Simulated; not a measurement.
# What r²SCAN and CCSD(T) cost for C3H6BFO

C3H6BFO (SMILES C=CCB(O)F) has 12 atoms, and is taken here as neutral and with spin multiplicity 1. A run at the CCSD(T)/def2-SVP level (114 basis functions) took 14 s, on 2 threads of an Intel Xeon at 2.7 GHz. Every run below took under a minute.

Neighbour distances include: B–F 1.35 Å, B–O 1.36 Å, C–C 1.34 to 1.50 Å, B–C 1.58 Å. Single points, run with an electronic-structure code. Hardware for each run: 2 threads of an Intel Xeon at 2.7 GHz.
- MP2 (def2-TZVPP, 270 functions; 6 frozen orbitals): 7.5 s; energy −317.40171 hartree, correlation energy −1.07752 hartree
- CCSD(T) (def2-SVP, 114 functions; 6 frozen orbitals): 14 s; energy −316.88149 hartree, correlation energy −0.92993 hartree

No cost ratio is given, since the runs differ in settings.

Another geometry was used too. Neighbour distances include: B–F 1.34 Å, B–O 1.33 Å, C–C 1.32 to 1.50 Å, B–C 1.59 Å. Single point, run with an electronic-structure code. Settings: def2-SVP (114 functions); no search from other starts. r²SCAN-D4 took 1.3 s on 2 threads of an Intel Xeon at 2.7 GHz. Result: energy −317.53852 hartree.

The CCSD(T)/def2-SVP run was launched with `dft run input.yaml --threads 2 --pin off --max-ram 4350MiB --events-out events.jsonl --progress --plain --runs-dir runs`.

Each time is the wall time of a single run on a host shared with other jobs, which makes it rough. The program was a development build of December 2026, and later builds may differ in speed. Unless noted, its times include a search for a lower state from other starts. The results hold for the settings shown, and need not be converged.
